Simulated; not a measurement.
Timings for C4H6Cl4GeN2: PBE, PBE0 and more

C4H6Cl4GeN2 has 17 atoms, and is taken here with a charge of −1 and with spin multiplicity 2. A run at the PBE0-D4/def2-TZVP level (418 basis functions) needed 65 s, on 4 threads of an Arm Neoverse V1. Every run below took under five minutes.

Neighbour distances include: Ge–Cl 2.25 Å, Ge–N 2.13 Å, C–N 1.16 Å, C–C 1.45 Å. Single points, computed with an electronic-structure code. Settings: def2-TZVP (418 functions); unrestricted; no search from other starts. Each run used 4 threads of an Arm Neoverse V1.

Method   Energy (hartree)  Wall time  Notes
PBE-D4   −4182.25040       55 s       started from an earlier run
B97M-V   −4182.74390       3.9 min    started from an earlier run
PBE0-D4  −4182.45133       65 s

No ratio to PBE-D4 is drawn for B97M-V or PBE0-D4, because of different settings or a start from an earlier run. The highest filled level lies above zero in at least one run, where the extra charge is then held only by the finite basis.

The PBE0-D4 run was launched with:
    dft run in.yaml --threads 4 --pin off --events-out ev --progress --plain --max-ram 6963MiB

Times are wall-clock times, each measured once on a shared host, where other jobs can slow it. The times of the program are those of a development build of December 2026. Results belong to these settings; their convergence is not shown here.
